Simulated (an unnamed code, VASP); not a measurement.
AuCd at 3 levels of theory: results, times and hardware

The system is a periodic cell of composition AuCd. A run at the HSE06 level (2 atoms, 4×4×3 k mesh) finished in VASP, with 1 MPI rank on an AMD EPYC 7R13 (Zen 3).

Cell: 2 atoms, edges of 3.364, 3.364 and 3.436 Å, angles of 90°, 19.43 Å³ per atom. Single points with forces and stress, computed with the unnamed code. Settings: a 12×12×16 k mesh; no spin polarisation. Hardware for each run: 1 thread of an Intel Xeon Platinum 8259CL (Cascade Lake).

Method  Basis        Gap (eV)  Pressure (GPa)  Wall time  Notes
PBE     PAW, 420 eV  none      0.0             54 s       also bands on a path, DOS, Bader charges, populations and fields on a grid
r²SCAN  PAW, 500 eV  none      −3.1            40 s

No ratio is drawn from the two times, since the runs differ in settings.

Another cell: 2 atoms, space group P4/mmm, edges of 3.095, 3.095 and 3.712 Å, angles of 90°, 17.78 Å³ per atom. Single point with forces and stress, run with VASP 6.6.1. Settings: plane waves to 400 eV with PAW (Au, Cd); a 4×4×3 k mesh; no spin polarisation; HSE06 with 1 MPI rank on an AMD EPYC 7R13 (Zen 3). Result: no gap, pressure 8.0 GPa.

HSE06 includes a first step with PBE.

Each step of the HSE06 run was launched with:
    mpirun -np 1 vasp_std > vasp.out

Each time is the wall time of a single run on a shared host, where other jobs can slow it. The times of the unnamed code are those of a development build of December 2026. The 4×4×3 mesh is coarse, and a denser one would cost more. Results belong to these settings; their convergence is not shown here.
